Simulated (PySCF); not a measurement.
# C6H11PS at 2 levels of theory: results, times and hardware

C6H11PS (SMILES C=C(C)[PH](=S)C1CC1) has 19 atoms, and is taken here as neutral and with spin multiplicity 1. An NMR calculation at the PBE0/pcSseg-1 level (205 basis functions) finished in 35 s in PySCF, on 1 thread of an Intel Xeon Platinum 8581C (Emerald Rapids).

Neighbour distances include: P–S 1.95 Å, C–P 1.81 to 1.83 Å, C–C 1.34 to 1.50 Å, P–H 1.43 Å. TDDFT calculation with polarisability, computed with PySCF 2.14.0 (with in-house routines). Settings: def2-SVPD (259 functions); density fitting; continuum solvent, cyclohexane. CAM-B3LYP (6 singlets) took 59 s on 1 thread of an Intel Xeon Platinum 8581C (Emerald Rapids). Result: lowest singlet excitation 5.43 eV, HOMO–LUMO gap 8.43 eV.

The geometry is the same as above. NMR calculation, computed with PySCF 2.14.0 (with in-house routines). Settings: pcSseg-1 (205 functions); density fitting; continuum solvent, water. PBE0 took 35 s on 1 thread of an Intel Xeon Platinum 8581C (Emerald Rapids). Result: mean C shielding 131.7 ppm, mean H shielding 28.41 ppm, HOMO–LUMO gap 6.47 eV.

Each time is the wall time of a single run on a host shared with other jobs, which makes it rough. The results hold for the settings shown, and need not be converged.
